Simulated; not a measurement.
# AlSiH2OF: results and run times by method

AlSiH2OF (SMILES [F][AlH-]1[O][SiH+]1) has 6 atoms, and is taken here as neutral and with spin multiplicity 3, which need not be its ground state. A run at the r²SCAN-D4/def2-SVP level (74 basis functions) needed 6.0 s, on 1 thread of an Intel Xeon at 2.5 GHz (Skylake/Cascade Lake). Every run below took under ten seconds.

Neighbour distances include: Al–Si 2.49 Å, Al–F 1.65 Å, Si–O 1.63 Å, Al–O 1.76 Å. Single points, run with an electronic-structure code. Settings: unrestricted. Each run used 1 thread of an Intel Xeon at 2.5 GHz (Skylake/Cascade Lake).
- r²SCAN-D4 (def2-SVP, 74 functions; no search from other starts): 6.0 s; energy −707.79913 hartree
- HF (STO-3G, 30 functions): 0.73 s; energy −697.63705 hartree

No cost ratio is given, since the runs differ in settings.

The r²SCAN-D4/def2-SVP run was launched with `dft run input.yaml --threads 1 --pin off --max-ram 2610MiB --events-out events.jsonl --progress --plain --runs-dir runs`.

Each time is the wall time of a single run on a host shared with other jobs, which makes it rough. The program was a development build of December 2026, and later builds may differ in speed. Unless noted, its times include a search for a lower state from other starts. Results belong to these settings; their convergence is not shown here.
